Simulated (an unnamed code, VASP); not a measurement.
# ZrSn2O4: results and run times by method

The system is a crystal of composition ZrSn2O4. A relaxation of cell and atoms at the r²SCAN+rVV10 level (7 atoms, 6×6×6 k mesh) finished in 63 s in the unnamed code, on 4 threads of an Arm Neoverse V1.

Starting cell: 7 atoms, space group I-4, edges of 6.671 Å, angles of 134°, 134° and 67.1°, 21.59 Å³ per atom. Relaxation of cell and atoms, run with the unnamed code. Settings: plane waves to 500 eV with PAW; a 6×6×6 k mesh; no spin polarisation. r²SCAN+rVV10 took 63 s on 4 threads of an Arm Neoverse V1. Result: relaxed volume 21.52 Å³/atom, gap 1.24 eV.

The cell is the same as at the start above. Single point with forces and stress, computed with VASP 6.6.1. Settings: plane waves to 600 eV with PAW (O, Sn_d, Zr_sv); a 6×6×6 k mesh; no spin polarisation; PBEsol. Result: gap 1.20 eV, pressure 0.1 GPa, largest force 0.061 eV/Å.

The r²SCAN+rVV10 run was launched with `dft run input.yaml --threads 4 --pin off --max-ram 4608MiB --backend cpu --events-out ev --progress --plain --runs-dir out`.

Times are wall-clock times, each measured once on a shared host, where other jobs can slow it. The unnamed code was a development build of December 2026, and later builds may differ in speed. Gaps are read on the k mesh, which can miss the band edges. Results belong to these settings; their convergence is not shown here.
